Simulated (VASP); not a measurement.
# LiSc2AlN2 at 2 levels of theory: results, times and hardware

The system is a crystal of composition LiSc2AlN2. A run at the r²SCAN level (6 atoms, 8×8×6 k mesh) took 14 min in VASP, with 1 MPI rank on an Intel Xeon.

Cell: 6 atoms, space group P4/mmm, edges of 3.772, 3.772 and 6.391 Å, angles of 90°, 15.15 Å³ per atom. Single points with forces and stress, computed with VASP 6.6.1. Settings: an 8×8×6 k mesh; no spin polarisation.

| Method | Basis | Gap (eV) | Pressure (GPa) | Largest force (eV/Å) | Wall time | Hardware | Notes |
| --- | --- | --- | --- | --- | --- | --- | --- |
| PBE | PAW (Al, Li_sv, N, Sc_sv), 750 eV | none | 0.2 | 0.078 | 3.4 min | 1 MPI rank, AMD EPYC (Zen 5) |  |
| r²SCAN | PAW (Al, Li_sv, N, Sc_sv), 830 eV | none | −1.0 | 0.002 | 14 min | 1 MPI rank, Intel Xeon | also fields on a grid |

No ratio is drawn from the two times, since the runs differ in hardware and settings. The time of r²SCAN includes a first step with PBE, which took 3.4 min.

Each step of the r²SCAN run was launched with `mpirun -np 1 vasp_std > vasp.out`.

Times are wall-clock times, each measured once on a host shared with other jobs, which makes it rough. The results hold for the settings shown, and need not be converged.
